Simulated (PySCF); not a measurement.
# C7H11BO2 at 2 levels of theory: results, times and hardware

C7H11BO2 (SMILES OB(O)C12C=CC(CC1)C2) has 21 atoms, and is taken here as neutral and with spin multiplicity 1. A run at the PBE0/def2-SVP level (195 basis functions) took 16 s in PySCF, on 1 thread of an Intel Xeon at 2.6 GHz. Every run below took under a minute.

Neighbour distances include: B–O 1.35 Å, C–C 1.33 to 1.56 Å, B–C 1.61 Å, O–H 0.96 Å. Single point, computed with PySCF 2.14.0 (with in-house routines). Settings: def2-SVP (195 functions); density fitting. PBE0 took 16 s on 1 thread of an Intel Xeon at 2.6 GHz. Result: energy −447.90493 hartree, HOMO–LUMO gap 7.32 eV, dipole 2.71 D.

The geometry is the same as above. NMR calculation, computed with PySCF 2.14.0 (with in-house routines). Settings: 6-31G* (162 functions); density fitting. KT2 took 49 s on 1 thread of an Intel Xeon at 2.6 GHz. Result: mean C shielding 131.5 ppm, mean H shielding 29.47 ppm, HOMO–LUMO gap 5.22 eV.

Each time is the wall time of a single run on a host shared with other jobs, which makes it rough. Results belong to these settings; their convergence is not shown here.
